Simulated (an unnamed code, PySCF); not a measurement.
The cost of calculations on CH5BO3

CH5BO3 (SMILES OCB(O)O) has 10 atoms, and is taken here as neutral and with spin multiplicity 1. A run at the CCSD(T)/def2-TZVPP level (225 basis functions) took 64 s in the unnamed code, on 4 threads of an Intel Xeon Platinum 8259CL (Cascade Lake).

Neighbour distances include: C–O 1.43 Å, B–O 1.36 Å, B–C 1.58 Å, O–H 0.96 to 0.97 Å. Single points, run with the unnamed code. Each one ran with 4 threads of an Intel Xeon Platinum 8259CL (Cascade Lake).

Method     Basis                       Energy (hartree)  Correlation energy (hartree)  HOMO–LUMO gap (eV)  Dipole (D)  Wall time  Notes
PBE-D4     def2-TZVPP (225 functions)  −291.54619        –                             6.31                1.32        2.0 s      also forces
r²SCAN-D4  def2-TZVPP (225 functions)  −291.72546        –                             7.43                1.35        3.3 s      also forces
PBE0-D4    def2-TZVPP (225 functions)  −291.55692        –                             8.88                –           2.0 s
ωB97M-V    def2-TZVPP (225 functions)  −291.77918        –                             12.68               1.38        7.0 s      also forces
ωB97X-V    def2-TZVPP (225 functions)  −291.78112        –                             13.26               –           5.5 s
B2PLYP     def2-TZVPP (225 functions)  −291.67127        –                             –                   –           3.9 s      5 frozen orbitals
MP2        def2-QZVPP (435 functions)  −291.37403        −1.06457                      –                   –           15 s       5 frozen orbitals
CCSD(T)    def2-TZVPP (225 functions)  −291.34144        −1.04582                      –                   –           64 s       5 frozen orbitals

With matching settings and hardware, r²SCAN-D4/def2-TZVPP took about 1.7 times as long as PBE-D4/def2-TZVPP, and ωB97M-V/def2-TZVPP about 3.6 times. No ratio to PBE-D4/def2-TZVPP is drawn for the other higher levels, since the runs differ in settings.

Another geometry was used too. Neighbour distances include: C–O 1.42 Å, B–O 1.35 to 1.36 Å, B–C 1.60 Å, O–H 0.96 to 0.97 Å. NMR calculation, computed with PySCF 2.14.0 (with in-house routines). Settings: pcSseg-2 (250 functions); density fitting; PBE0. Result: mean C shielding 129.0 ppm, mean H shielding 28.21 ppm, HOMO–LUMO gap 8.00 eV.

The CCSD(T)/def2-TZVPP run was launched with:
    dft run in.yaml --threads 4 --pin off --events-out ev --progress --plain --max-ram 10444MiB

Each time is the wall time of a single run on a shared host, where other jobs can slow it. The unnamed code was a development build of December 2026, and later builds may differ in speed. Unless noted, its times include a search for a lower state from other starts. Results belong to these settings; their convergence is not shown here.
